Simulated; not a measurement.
# How long does r²SCAN take for CH7N3OW?

CH7N3OW has 13 atoms, and is taken here with a charge of −1 and with spin multiplicity 2. A run at the r²SCAN/def2-mTZVP level (157 basis functions) took 33 s, on 4 threads of an Arm Neoverse V2. Every run below took under a minute.

Neighbour distances include: W–O 1.89 Å, W–N 1.75 to 1.96 Å, C–O 1.40 Å, N–H 1.01 Å. Single points, run with an electronic-structure code. Settings: core potential. Hardware for each run: 4 threads of an Arm Neoverse V2.
- RPBE-D3(BJ)-ATM (def2-SVP, 137 functions; restricted open-shell; also forces): 12 s; energy −348.86885 hartree
- r²SCAN (def2-mTZVP, 157 functions; unrestricted): 33 s; energy −348.90260 hartree

No ratio is drawn from the two times, since the runs differ in settings.

The r²SCAN/def2-mTZVP run was launched with `dft run in.yaml --threads 4 --pin off --events-out ev --progress --plain --max-ram 11315MiB`.

Times are wall-clock times, each measured once on a shared host, where other jobs can slow it. The program was a development build of December 2026, and later builds may differ in speed. Unless noted, its times include a search for a lower state from other starts. Results belong to these settings; their convergence is not shown here.
